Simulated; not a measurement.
# GeH3: results and run times by method

GeH3 has 4 atoms, and is taken here with a charge of −1 and with spin multiplicity 3, which need not be its ground state. A run at the CCSDT(Q)/aug-cc-pVTZ level (128 basis functions) needed 38 s, on one NVIDIA H100 GPU and 2 threads of an AMD EPYC 7R13 (Zen 3).

Neighbour distances: Ge–H 1.69 Å. The geometry need not be a minimum. Single points, computed with an electronic-structure code.

| Method | Basis | Energy (hartree) | Correlation energy (hartree) | Wall time | Hardware | Notes |
| --- | --- | --- | --- | --- | --- | --- |
| LDA | aug-cc-pVTZ (128 functions) | −2075.56449 | – | 2.6 s | 1 × NVIDIA H100 + 2 threads, AMD EPYC 7R13 (Zen 3) | unrestricted |
| PBE | aug-cc-pVTZ (128 functions) | −2078.43963 | – | 6.0 s | 1 × NVIDIA H100 + 2 threads, AMD EPYC 7R13 (Zen 3) | unrestricted |
| r²SCAN | aug-cc-pVTZ (128 functions) | −2078.74765 | – | 3.3 s | 1 × NVIDIA H100 + 2 threads, AMD EPYC 7R13 (Zen 3) | unrestricted |
| HF | aug-cc-pVTZ (128 functions) | −2077.04870 | – | 10 s | 1 thread, AMD EPYC 7R13 (Zen 3) | unrestricted |
| B3LYP | aug-cc-pVTZ (128 functions) | −2078.81280 | – | 6.5 s | 1 × NVIDIA H100 + 2 threads, AMD EPYC 7R13 (Zen 3) | unrestricted |
| PBE0 | aug-cc-pVTZ (128 functions) | −2078.49036 | – | 8.5 s | 1 × NVIDIA H100 + 2 threads, AMD EPYC 7R13 (Zen 3) | unrestricted |
| ωB97M-V | aug-cc-pVTZ (128 functions) | −2078.61607 | – | 7.5 s | 1 × NVIDIA H100 + 2 threads, AMD EPYC 7R13 (Zen 3) | unrestricted |
| B2PLYP | aug-cc-pVTZ (128 functions) | −2078.33261 | – | 8.0 s | 1 × NVIDIA H100 + 2 threads, AMD EPYC 7R13 (Zen 3) | 14 frozen orbitals; unrestricted |
| MP2 | 6-31G* (41 functions) | −2076.74508 | −0.08133 | 0.60 s | 1 thread, Arm Neoverse V2 | 14 frozen orbitals; restricted open-shell; no search from other starts |
| RPA@PBE | aug-cc-pVTZ (128 functions) | −2077.31804 | −0.29776 | 15 s | 1 × NVIDIA H100 + 2 threads, AMD EPYC 7R13 (Zen 3) | 14 frozen orbitals; unrestricted |
| SC-NEVPT2(4,4) | aug-cc-pVDZ (63 functions) | −2077.08692 | – | 5.0 s | 1 thread, Arm Neoverse V2 | frozen core; restricted open-shell |
| CCSD(T) | aug-cc-pVTZ (128 functions) | −2077.21456 | −0.16585 | 23 s | 1 × NVIDIA H100 + 2 threads, AMD EPYC 7R13 (Zen 3) | 14 frozen orbitals; unrestricted |
| CCSDT(Q) | aug-cc-pVTZ (128 functions) | −2077.21601 | −0.16730 | 38 s | 1 × NVIDIA H100 + 2 threads, AMD EPYC 7R13 (Zen 3) | 14 frozen orbitals; unrestricted |

No ratio to PBE/aug-cc-pVTZ is drawn for the higher levels, because of different hardware or settings or searches for a lower state. The highest filled level lies above zero in at least one run, where the extra charge is then held only by the finite basis. CCSDT(Q)/aug-cc-pVTZ lies 1.45 millihartree below CCSD(T)/aug-cc-pVTZ.

Another geometry was used too. Neighbour distances: Ge–H 1.75 to 1.76 Å. Single points, computed with an electronic-structure code. Settings: STO-3G (21 functions); unrestricted. Each one ran with 1 thread of an Intel Xeon Platinum 8559C (Emerald Rapids).

| Method | Energy (hartree) | Wall time | Notes |
| --- | --- | --- | --- |
| PBE | −2054.00703 | 4.5 s |  |
| full CI | −2053.04634 | 0.48 s | 9 frozen orbitals |

No ratio is drawn from the two times, because of searches for a lower state.

The CCSDT(Q)/aug-cc-pVTZ run was launched with `dft run in.yaml --threads 2 --pin off --events-out ev --progress --plain --max-ram 16896MiB --backend cuda --devices 0, --max-vram 18GiB`.

Each time is the wall time of a single run on a host shared with other jobs, which makes it rough. Other jobs may have used the GPU too. The program was a development build of December 2026, and later builds may differ in speed. Unless noted, its times include a search for a lower state from other starts. Results belong to these settings; their convergence is not shown here.
